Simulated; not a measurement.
# Timings for C3H8N2: PBE, CCSD(T) and more

C3H8N2 (SMILES CNC(C)=N) has 13 atoms, and is taken here as neutral and with spin multiplicity 1. A run at the CCSD(T)/def2-TZVPP level (267 basis functions) finished in 2.9 min, on 4 threads of an Arm Neoverse V2.

Neighbour distances: C–N 1.28 to 1.44 Å, C–C 1.50 Å, N–H 1.00 to 1.01 Å, C–H 1.09 to 1.10 Å. Single points, run with an electronic-structure code. Hardware for each run: 4 threads of an Arm Neoverse V2.

| Method | Basis | Energy (hartree) | Correlation energy (hartree) | HOMO–LUMO gap (eV) | Dipole (D) | Wall time | Notes |
| --- | --- | --- | --- | --- | --- | --- | --- |
| PBE-D4 | def2-TZVPP (267 functions) | −228.43874 | – | 5.27 | 2.80 | 2.2 s | also forces |
| r²SCAN-D4 | def2-TZVPP (267 functions) | −228.59161 | – | 5.82 | 2.89 | 4.1 s | also forces |
| B3LYP-D4 | def2-TZVPP (267 functions) | −228.74710 | – | 6.81 | 2.88 | 3.8 s | also forces |
| PBE0-D4 | def2-TZVPP (267 functions) | −228.45925 | – | 7.36 | – | 2.2 s |  |
| ωB97X-V | def2-TZVPP (267 functions) | −228.65534 | – | 11.56 | – | 6.5 s |  |
| B2PLYP | def2-TZVPP (267 functions) | −228.52601 | – | – | – | 4.8 s | 5 frozen orbitals |
| MP2 | def2-QZVPP (525 functions) | −228.24331 | −0.98755 | – | – | 24 s | 5 frozen orbitals |
| CCSD(T) | def2-TZVPP (267 functions) | −228.24921 | −1.00456 | – | – | 2.9 min | 5 frozen orbitals |

On like hardware and at like settings, r²SCAN-D4/def2-TZVPP took about 1.9 times as long as PBE-D4/def2-TZVPP, and B3LYP-D4/def2-TZVPP about 1.7 times. No ratio to PBE-D4/def2-TZVPP is drawn for the other higher levels, since the runs differ in settings.

The CCSD(T)/def2-TZVPP run was launched with `dft run in.yaml --threads 4 --pin off --events-out ev --progress --plain --max-ram 10444MiB`.

Times are wall-clock times, each measured once on a shared host, where other jobs can slow it. The program was a development build of December 2026, and later builds may differ in speed. Unless noted, its times include a search for a lower state from other starts. The results hold for the settings shown, and need not be converged.
